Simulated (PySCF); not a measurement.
# Timings for C2H12OSi3: PBE, PBE0 and more

C2H12OSi3 (SMILES C[SiH](C[SiH3])O[SiH3]) has 18 atoms, and is taken here as neutral and with spin multiplicity 1. An NMR calculation at the PBE0/pcSseg-1 level (183 basis functions) needed 24 s in PySCF, on 1 thread of an Arm Neoverse V2. Every run below took under a minute.

Neighbour distances: Si–O 1.62 to 1.63 Å, Si–C 1.90 Å, Si–H 1.46 to 1.47 Å, C–H 1.09 Å. NMR calculations, computed with PySCF 2.14.0 (with in-house routines). Settings: density fitting. Each run used 1 thread of an Arm Neoverse V2.
- KT3 (pcSseg-1, 183 functions; continuum solvent, benzene): 18 s; mean C shielding 186.1 ppm, mean H shielding 28.99 ppm, HOMO–LUMO gap 6.40 eV
- PBE (cc-pVDZ, 156 functions; also field gradients): 29 s; mean C shielding 195.2 ppm, mean H shielding 28.72 ppm, HOMO–LUMO gap 6.32 eV
- PBE0 (pcSseg-1, 183 functions; also field gradients): 24 s; mean C shielding 188.6 ppm, mean H shielding 28.92 ppm, HOMO–LUMO gap 8.47 eV

No ratio to PBE/cc-pVDZ is drawn for PBE0/pcSseg-1, since the runs differ in settings.

Each time is the wall time of a single run on a host shared with other jobs, which makes it rough. Results belong to these settings; their convergence is not shown here.
